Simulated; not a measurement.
# C2H2F2O: results and run times by method

C2H2F2O (SMILES OC=C(F)F) has 7 atoms, and is taken here as neutral and with spin multiplicity 1. A run at the CCSD(T)/def2-TZVPP level (183 basis functions) took 77 s, on 2 threads of an Arm Neoverse V1. Every run below took under five minutes.

Neighbour distances include: C–F 1.31 to 1.32 Å, C–O 1.36 Å, C–C 1.32 Å, O–H 0.96 Å. Single points, run with an electronic-structure code. Each run used 2 threads of an Arm Neoverse V1.

| Method | Basis | Energy (hartree) | Correlation energy (hartree) | HOMO–LUMO gap (eV) | Dipole (D) | Wall time | Notes |
| --- | --- | --- | --- | --- | --- | --- | --- |
| LDA | def2-TZVPP (183 functions) | −349.93566 | – | 5.23 | – | 1.1 s |  |
| revPBE-D4 | def2-TZVPP (183 functions) | −352.33471 | – | 5.16 | – | 1.8 s |  |
| B97M-V | def2-TZVPP (183 functions) | −352.33644 | – | 5.83 | – | 7.0 s |  |
| r²SCAN-D4 | def2-TZVPP (183 functions) | −352.27028 | – | 5.94 | 2.47 | 4.2 s | also forces |
| HSE06-D4 | def2-TZVPP (183 functions) | −352.06005 | – | 6.69 | – | 2.5 s |  |
| PBE0-D4 | def2-TZVPP (183 functions) | −352.07540 | – | 7.47 | – | 2.3 s |  |
| ωB97X-V | def2-TZVPP (183 functions) | −352.31465 | – | 11.82 | – | 7.0 s |  |
| B2PLYP | def2-TZVPP (183 functions) | −352.21104 | – | – | – | 4.2 s | 5 frozen orbitals |
| MP2 | def2-QZVPP (345 functions) | −351.88937 | −1.13074 | – | – | 15 s | 5 frozen orbitals |
| RPA@PBE | def2-TZVPP (183 functions) | −352.26739 | −1.58491 | – | – | 4.4 s | 5 frozen orbitals |
| CCSD(T) | def2-TZVPP (183 functions) | −351.83638 | −1.09344 | – | – | 77 s | 5 frozen orbitals |

With matching settings and hardware, B2PLYP/def2-TZVPP took about 4.0 times as long as LDA/def2-TZVPP, RPA@PBE/def2-TZVPP about 4.2 times and CCSD(T)/def2-TZVPP about 73 times. No ratio to LDA/def2-TZVPP is drawn for r²SCAN-D4/def2-TZVPP or MP2/def2-QZVPP, since the runs differ in settings.

The CCSD(T)/def2-TZVPP run was launched with `dft run in.yaml --threads 2 --pin off --events-out ev --progress --plain --max-ram 4352MiB`.

Each time is the wall time of a single run on a shared host, where other jobs can slow it. The program was a development build of December 2026, and later builds may differ in speed. Unless noted, its times include a search for a lower state from other starts. The results hold for the settings shown, and need not be converged.
